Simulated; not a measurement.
# What PBE and CCSD(T) cost for Si3H6ClF

Si3H6ClF (SMILES F[Si]([SiH3])([SiH3])Cl) has 11 atoms, and is taken here as neutral and with spin multiplicity 1. A run at the CCSD(T)/def2-TZVPP level (283 basis functions) took 62 s, on 4 threads of an AMD EPYC 9R45 (Zen 5). Every run below took under five minutes.

Neighbour distances: Si–Cl 2.06 Å, Si–Si 2.34 Å, Si–F 1.60 Å, Si–H 1.49 Å. Single points, run with an electronic-structure code. Hardware for each run: 4 threads of an AMD EPYC 9R45 (Zen 5).

| Method | Basis | Energy (hartree) | Correlation energy (hartree) | HOMO–LUMO gap (eV) | Dipole (D) | Wall time | Notes |
| --- | --- | --- | --- | --- | --- | --- | --- |
| BLYP-D4 | def2-TZVPP (283 functions) | −1432.31494 | – | 4.93 | – | 0.95 s |  |
| revPBE-D4 | def2-TZVPP (283 functions) | −1432.04720 | – | 4.91 | – | 0.95 s |  |
| B97M-V | def2-TZVPP (283 functions) | −1431.94934 | – | 5.26 | – | 3.7 s |  |
| r²SCAN-D4 | def2-TZVPP (283 functions) | −1432.17513 | – | 5.33 | 1.50 | 1.9 s | also forces |
| HF | cc-pVDZ (116 functions) | −1429.33182 | – | – | 1.98 | 0.55 s | also forces |
| BHLYP-D4 | def2-TZVPP (283 functions) | −1432.30475 | – | 8.78 | – | 1.8 s |  |
| HSE06-D4 | def2-TZVPP (283 functions) | −1431.68470 | – | 6.03 | – | 1.9 s |  |
| PBE0-D4 | def2-TZVPP (283 functions) | −1431.71731 | – | 6.80 | – | 1.7 s |  |
| B2PLYP | def2-TZVPP (283 functions) | −1431.77317 | – | – | – | 2.5 s | 21 frozen orbitals |
| MP2 | def2-QZVPP (517 functions) | −1430.35736 | −0.87951 | – | – | 10 s | 21 frozen orbitals |
| RPA@PBE | def2-TZVPP (283 functions) | −1430.76534 | −1.41049 | – | – | 2.2 s | 21 frozen orbitals |
| CCSD(T) | def2-TZVPP (283 functions) | −1430.34133 | −0.90806 | – | – | 62 s | 21 frozen orbitals |

With matching settings and hardware, B2PLYP/def2-TZVPP took about 0.70 times as long as B97M-V/def2-TZVPP, RPA@PBE/def2-TZVPP about 0.61 times and CCSD(T)/def2-TZVPP about 17 times. A ratio under one can come from fewer iterations or a quieter host. No ratio to B97M-V/def2-TZVPP is drawn for MP2/def2-QZVPP, since the runs differ in settings.

Neighbour distances: Si–Cl 2.06 Å, Si–Si 2.34 Å, Si–F 1.60 Å, Si–H 1.49 Å. The geometry need not be a minimum. Single points, computed with an electronic-structure code.

| Method | Basis | Energy (hartree) | Correlation energy (hartree) | Wall time | Hardware | Notes |
| --- | --- | --- | --- | --- | --- | --- |
| PBE-D4 | def2-TZVPP (283 functions) | −1431.59087 | – | 2.2 s | 4 threads, AMD EPYC 7R13 (Zen 3) |  |
| MP2 | def2-QZVPP (517 functions) | −1430.35736 | −0.87950 | 4.8 s | 1 × NVIDIA H100 + 4 threads, AMD EPYC 7R13 (Zen 3) | 21 frozen orbitals |
| CCSD(T) | def2-TZVPP (283 functions) | −1430.34133 | −0.90806 | 5.5 s | 1 × NVIDIA H100 + 4 threads, AMD EPYC 7R13 (Zen 3) | 21 frozen orbitals |

No ratio to PBE-D4/def2-TZVPP is drawn for MP2/def2-QZVPP or CCSD(T)/def2-TZVPP, since the runs differ in hardware or settings.

Neighbour distances at the start: Si–Cl 2.06 Å, Si–Si 2.34 Å, Si–F 1.61 Å, Si–H 1.49 Å. Geometry optimisation, run with an electronic-structure code. Settings: def2-TZVP (215 functions). PBE0-D4 took 5.5 s on one NVIDIA H100 GPU and 4 threads of an AMD EPYC 7R13 (Zen 3). Result: energy −1431.71617 hartree, dipole 1.58 D.

The CCSD(T)/def2-TZVPP (CPU) run was launched with `dft run in.yaml --threads 4 --pin off --events-out ev --progress --plain --max-ram 10444MiB`.

Each time is the wall time of a single run on a host shared with other jobs, which makes it rough. Other jobs may have used the GPU too. The times of the program are those of a development build of December 2026. Unless noted, its times include a search for a lower state from other starts. The results hold for the settings shown, and need not be converged.
